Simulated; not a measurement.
# The cost of calculations on AgBr2

AgBr2 has 3 atoms, and is taken here with a charge of +1 and with spin multiplicity 1. A run at the CCSD(T)/def2-TZVPPD level (170 basis functions) finished in 11 s, on 4 threads of an AMD EPYC 9R45 (Zen 5). Every run below took under a minute.

Neighbour distances: Ag–Br 2.59 Å, Br–Br 2.29 Å. Single points, computed with an electronic-structure code. Settings: core potential. Each run used 4 threads of an AMD EPYC 9R45 (Zen 5).

| Method | Basis | Energy (hartree) | Correlation energy (hartree) | HOMO–LUMO gap (eV) | Wall time | Notes |
| --- | --- | --- | --- | --- | --- | --- |
| BLYP-D4 | def2-TZVPPD (170 functions) | −5295.05910 | – | – | 0.70 s |  |
| PBE-D4 | def2-TZVPPD (170 functions) | −5294.27354 | – | – | 0.60 s |  |
| B97M-V | def2-TZVPPD (170 functions) | −5294.09187 | – | – | 1.9 s |  |
| r²SCAN-D4 | def2-TZVPPD (170 functions) | −5295.04408 | – | – | 1.1 s |  |
| HSE06-D4 | def2-TZVPPD (170 functions) | −5294.44263 | – | – | 0.95 s |  |
| PBE0-D4 | def2-TZVPPD (170 functions) | −5294.43417 | – | 4.35 | 0.90 s |  |
| ωB97M-V | def2-TZVPPD (170 functions) | −5294.68206 | – | – | 2.6 s |  |
| B2PLYP | def2-TZVPPD (170 functions) | −5294.17995 | – | – | 1.6 s | 18 frozen orbitals |
| MP2 | def2-QZVPPD (284 functions) | −5292.72047 | −1.89939 | – | 3.5 s | 18 frozen orbitals |
| CCSD(T) | def2-TZVPPD (170 functions) | −5291.92488 | −1.20448 | – | 11 s | 18 frozen orbitals |

On like hardware and at like settings, ωB97M-V/def2-TZVPPD took about 1.4 times as long as B97M-V/def2-TZVPPD, B2PLYP/def2-TZVPPD about 0.84 times and CCSD(T)/def2-TZVPPD about 5.7 times. A ratio under one can come from fewer iterations or a quieter host. No ratio to B97M-V/def2-TZVPPD is drawn for HSE06-D4/def2-TZVPPD, PBE0-D4/def2-TZVPPD or MP2/def2-QZVPPD, because of different settings or a very short run.

The CCSD(T)/def2-TZVPPD run was launched with `dft run in.yaml --threads 4 --pin off --events-out ev --progress --plain --max-ram 9574MiB`.

Each time is the wall time of a single run on a shared host, where other jobs can slow it. The program was a development build of December 2026, and later builds may differ in speed. Unless noted, its times include a search for a lower state from other starts. The results hold for the settings shown, and need not be converged.
